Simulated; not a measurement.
# How long does CCSD(T) take for C2H4Na?

C2H4Na has 7 atoms, and is taken here with a charge of +1 and with spin multiplicity 1. A run at the CCSD(T)/def2-TZVPP level (150 basis functions) finished in 6.0 s, on 2 threads of an AMD EPYC 9R45 (Zen 5). Every run below took under ten seconds.

Neighbour distances: Na–C 2.72 Å, C–C 1.33 Å, C–H 1.09 Å. The geometry need not be a minimum. Single points, computed with an electronic-structure code. Settings: def2-TZVPP (150 functions). Each run used 2 threads of an AMD EPYC 9R45 (Zen 5).
- PBE-D4: 0.65 s; energy −240.49258 hartree
- r²SCAN-D4: 1.1 s; energy −240.64162 hartree
- B3LYP-D4: 0.90 s; energy −240.74537 hartree
- PBE0-D4: 0.80 s; energy −240.52100 hartree, HOMO–LUMO gap 7.58 eV
- ωB97M-V: 2.4 s; energy −240.66071 hartree
- CCSD(T) (3 frozen orbitals): 6.0 s; energy −240.29849 hartree, correlation energy −0.54045 hartree

With matching settings and hardware, ωB97M-V took about 2.3 times as long as r²SCAN-D4, and CCSD(T) about 5.7 times. No ratio to r²SCAN-D4 is drawn for B3LYP-D4 or PBE0-D4, because of a very short run.

The CCSD(T) run was launched with `dft run in.yaml --threads 2 --pin off --events-out ev --progress --plain --max-ram 4352MiB`.

Times are wall-clock times, each measured once on a shared host, where other jobs can slow it. The program was a development build of December 2026, and later builds may differ in speed. Unless noted, its times include a search for a lower state from other starts. Results belong to these settings; their convergence is not shown here.
